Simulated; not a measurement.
# C4H7BrSi: results and run times by method

C4H7BrSi (SMILES C=C[SiH](Br)C=C) has 13 atoms, and is taken here as neutral and with spin multiplicity 1. A run at the CCSD(T)/def2-TZVPP level (312 basis functions) needed 4.7 s, on one NVIDIA H100 GPU and 2 threads of an AMD EPYC 7R13 (Zen 3). Every run below took under ten seconds.

Neighbour distances include: Si–Br 2.23 Å, Si–C 1.85 Å, C–C 1.33 Å, Si–H 1.48 Å. Single points, computed with an electronic-structure code. Each one ran with one NVIDIA H100 GPU and 2 threads of an AMD EPYC 7R13 (Zen 3).

| Method | Basis | Energy (hartree) | Correlation energy (hartree) | HOMO–LUMO gap (eV) | Dipole (D) | Wall time | Notes |
| --- | --- | --- | --- | --- | --- | --- | --- |
| BLYP-D4 | def2-TZVPP (312 functions) | −3020.33482 | – | 4.88 | – | 2.9 s |  |
| revPBE-D4 | def2-TZVPP (312 functions) | −3020.06964 | – | 4.93 | – | 2.5 s |  |
| B97M-V | def2-TZVPP (312 functions) | −3019.83600 | – | 5.44 | – | 3.5 s |  |
| r²SCAN-D4 | def2-TZVPP (312 functions) | −3020.22899 | – | 5.37 | 2.02 | 3.2 s | also forces |
| HSE06-D4 | def2-TZVPP (312 functions) | −3019.74716 | – | 6.28 | – | 2.8 s |  |
| PBE0-D4 | def2-TZVPP (312 functions) | −3019.75939 | – | 7.06 | – | 2.4 s |  |
| r²SCAN0-D4 | def2-TZVPP (312 functions) | −3020.20969 | – | 7.32 | – | 2.1 s |  |
| B2PLYP | def2-TZVPP (312 functions) | −3019.71672 | – | – | – | 2.7 s | 18 frozen orbitals |
| MP2 | def2-QZVPP (597 functions) | −3018.45744 | −1.40543 | – | – | 5.5 s | 18 frozen orbitals |
| RPA@PBE | def2-TZVPP (312 functions) | −3018.61273 | −1.69412 | – | – | 3.5 s | 18 frozen orbitals |
| CCSD(T) | def2-TZVPP (312 functions) | −3018.12143 | −1.13452 | – | – | 4.7 s | 18 frozen orbitals |

No ratio to BLYP-D4/def2-TZVPP is drawn for the higher levels, because of different settings or a GPU on a shared host.

The CCSD(T)/def2-TZVPP run was launched with `dft run in.yaml --threads 2 --pin off --events-out ev --progress --plain --max-ram 20480MiB --backend cuda --devices 0, --max-vram 18GiB`.

Each time is the wall time of a single run on a host shared with other jobs, which makes it rough. Other jobs may have used the GPU too. The program was a development build of December 2026, and later builds may differ in speed. Unless noted, its times include a search for a lower state from other starts. Results belong to these settings; their convergence is not shown here.
